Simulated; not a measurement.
# How long does CCSD(T) take for C5H6AgNO?

C5H6AgNO has 14 atoms, and is taken here with a charge of +1 and with spin multiplicity 2. A run at the CCSD(T)/def2-TZVPP level (357 basis functions) took 4.3 min, on one NVIDIA H100 GPU and 2 threads of an AMD EPYC 7R13 (Zen 3). Every run below took under five minutes.

Neighbour distances include: Ag–O 1.98 Å, Ag–N 2.11 Å, C–N 1.34 Å, C–C 1.38 Å. Single points, run with an electronic-structure code. Settings: unrestricted; core potential. Hardware for each run: one NVIDIA H100 GPU and 2 threads of an AMD EPYC 7R13 (Zen 3).

| Method | Basis | Energy (hartree) | Correlation energy (hartree) | Wall time | Notes |
| --- | --- | --- | --- | --- | --- |
| PBE-D4 | def2-TZVPP (357 functions) | −470.59580 | – | 13 s |  |
| r²SCAN-D4 | def2-TZVPP (357 functions) | −470.83741 | – | 11 s |  |
| B3LYP-D4 | def2-TZVPP (357 functions) | −471.03580 | – | 13 s |  |
| PBE0-D4 | def2-TZVPP (357 functions) | −470.58409 | – | 5.5 s |  |
| ωB97M-V | def2-TZVPP (357 functions) | −470.76631 | – | 13 s |  |
| B2PLYP | def2-TZVPP (357 functions) | −470.60749 | – | 7.5 s | 7 frozen orbitals |
| MP2 | def2-QZVPP (667 functions) | −470.16006 | −1.99185 | 35 s | 7 frozen orbitals |
| CCSD(T) | def2-TZVPP (357 functions) | −470.07871 | −1.92616 | 4.3 min | 7 frozen orbitals |

No ratio to PBE-D4/def2-TZVPP is drawn for the higher levels, because of different settings or searches for a lower state. ⟨S²⟩ of the unrestricted determinant reaches 1.03, against 0.75 for a pure spin state.

The CCSD(T)/def2-TZVPP run was launched with `dft run in.yaml --threads 2 --pin off --events-out ev --progress --plain --max-ram 20480MiB --backend cuda --devices 0, --max-vram 18GiB`.

Times are wall-clock times, each measured once on a shared host, where other jobs can slow it. Other jobs may have used the GPU too. The program was a development build of December 2026, and later builds may differ in speed. Unless noted, its times include a search for a lower state from other starts. The results hold for the settings shown, and need not be converged.
